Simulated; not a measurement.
# Ga2SiH6 at 2 levels of theory: results, times and hardware

Ga2SiH6 has 9 atoms, and is taken here with a charge of +1 and with spin multiplicity 2. A run at the PBE-QIDH/def2-TZVPD level (205 basis functions) finished in 28 s, on 4 threads of an Arm Neoverse V1. Every run below took under a minute.

Neighbour distances: Ga–Ga 2.46 Å, Ga–Si 2.42 Å, Ga–H 1.58 Å, Si–H 1.49 Å. Single points, computed with an electronic-structure code. Settings: unrestricted. Each one ran with 4 threads of an Arm Neoverse V1.
- revPBE-D4 (6-31G*, 94 functions): 2.2 s; energy −4141.57695 hartree
- PBE-QIDH (def2-TZVPD, 205 functions; 23 frozen orbitals; no search from other starts; also forces): 28 s; energy −4141.06121 hartree

No cost ratio is given, since the runs differ in settings.

The PBE-QIDH/def2-TZVPD run was launched with `dft run in.yaml --threads 4 --pin off --events-out ev --progress --plain --max-ram 10444MiB`.

Each time is the wall time of a single run on a shared host, where other jobs can slow it. The program was a development build of December 2026, and later builds may differ in speed. Unless noted, its times include a search for a lower state from other starts. The results hold for the settings shown, and need not be converged.
